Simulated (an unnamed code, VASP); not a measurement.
How long does r²SCAN take for K3BiCl6?

The system is a periodic cell of composition K3BiCl6. A relaxation of cell and atoms at the r²SCAN+rVV10 level (10 atoms, 4×4×4 k mesh) took 4.4 min in the unnamed code, on 4 threads of an Arm Neoverse V2.

Starting cell: 10 atoms, edges of 7.822, 7.821 and 7.821 Å, angles of 105.1°, 105.1° and 105.2°, 41.69 Å³ per atom. Relaxation of cell and atoms, computed with the unnamed code. Further output: fields on a grid. Settings: plane waves to 500 eV with PAW; a 4×4×4 k mesh; no spin polarisation. r²SCAN+rVV10 took 4.4 min on 4 threads of an Arm Neoverse V2. Result: relaxed volume 38.68 Å³/atom, gap 4.24 eV.

The cell is the same as at the start above. Single point with forces, stress and fields on a grid, run with VASP 6.6.1. Settings: plane waves to 500 eV with PAW (Bi_d, Cl, K_sv); a 4×4×4 k mesh; no spin polarisation. PBEsol result: gap 3.93 eV, pressure 0.0 GPa, largest force 0.007 eV/Å.

The r²SCAN+rVV10 run was launched with:
    dft run input.yaml --threads 4 --pin off --max-ram 4608MiB --backend cpu --events-out ev --progress --plain --runs-dir out

Each time is the wall time of a single run on a shared host, where other jobs can slow it. The times of the unnamed code are those of a development build of December 2026. Gaps are read on the k mesh, which can miss the band edges. The results hold for the settings shown, and need not be converged.
